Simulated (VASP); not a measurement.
# How long does r²SCAN take for BaGaSiCl?

The system is a crystal of composition BaGaSiCl. A run at the r²SCAN level (4 atoms, 12×12×6 k mesh) finished in 17 min in VASP, with 1 MPI rank on an AMD EPYC (Zen 5).

Cell: 4 atoms, space group P3m1, edges of 4.314, 4.314 and 8.064 Å, angles of 90°, 90° and 120°, 32.49 Å³ per atom. Single points with forces and stress, computed with VASP 6.6.1. Settings: a 12×12×6 k mesh; no spin polarisation. Each run used 1 MPI rank on an AMD EPYC (Zen 5).

| Method | Basis | Gap (eV) | Pressure (GPa) | Largest force (eV/Å) | Wall time | Notes |
| --- | --- | --- | --- | --- | --- | --- |
| PBE | PAW (Ba_sv, Cl, Ga_d, Si), 500 eV | 0.52 | 0.4 | 0.099 | 3.6 min |  |
| r²SCAN | PAW (Ba_sv, Cl, Ga_d, Si), 550 eV | 0.70 | −0.3 | 0.122 | 17 min | also fields on a grid |

No ratio is drawn from the two times, since the runs differ in settings. The time of r²SCAN includes a first step with PBE, which took 4.0 min.

Each step of the r²SCAN run was launched with `mpirun -np 1 vasp_std > vasp.out`.

Times are wall-clock times, each measured once on a host shared with other jobs, which makes it rough. Gaps are read on the k mesh, which can miss the band edges. Results belong to these settings; their convergence is not shown here.
